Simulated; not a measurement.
# ZrCo6Ge6 at 2 levels of theory: results, times and hardware

The system is a crystal of composition ZrCo6Ge6. A run at the r²SCAN level (13 atoms, 8×8×4 k mesh) took 16 s, on 4 threads of an Intel Xeon Platinum 8488C (Sapphire Rapids).

Cell: 13 atoms, space group P6/mmm, edges of 5.061, 5.061 and 7.808 Å, angles of 90°, 90° and 120°, 13.32 Å³ per atom. Single points with forces and stress, run with an electronic-structure code.

| Method | Basis | k mesh | Gap (eV) | Pressure (GPa) | Largest force (eV/Å) | Wall time | Hardware | Notes |
| --- | --- | --- | --- | --- | --- | --- | --- | --- |
| PBE | PAW, 420 eV | 6×6×4 | none | −0.6 | 0.341 | 45 s | 4 threads, Intel Xeon Platinum 8259CL (Cascade Lake) | spin-polarised; also populations |
| r²SCAN | PAW (an earlier set), 500 eV | 8×8×4 | none | −6.0 | 0.372 | 16 s | 4 threads, Intel Xeon Platinum 8488C (Sapphire Rapids) | no spin polarisation |

No cost ratio is given, since the runs differ in hardware and settings.

The r²SCAN run was launched with `dft run input.yaml --threads 4 --pin off --max-ram 10240MiB --backend cpu --events-out ev --progress --plain --runs-dir out`.

Times are wall-clock times, each measured once on a host shared with other jobs, which makes it rough. The program was a development build of December 2026, and later builds may differ in speed. Some runs may not have reached the lowest state. Results belong to these settings; their convergence is not shown here.
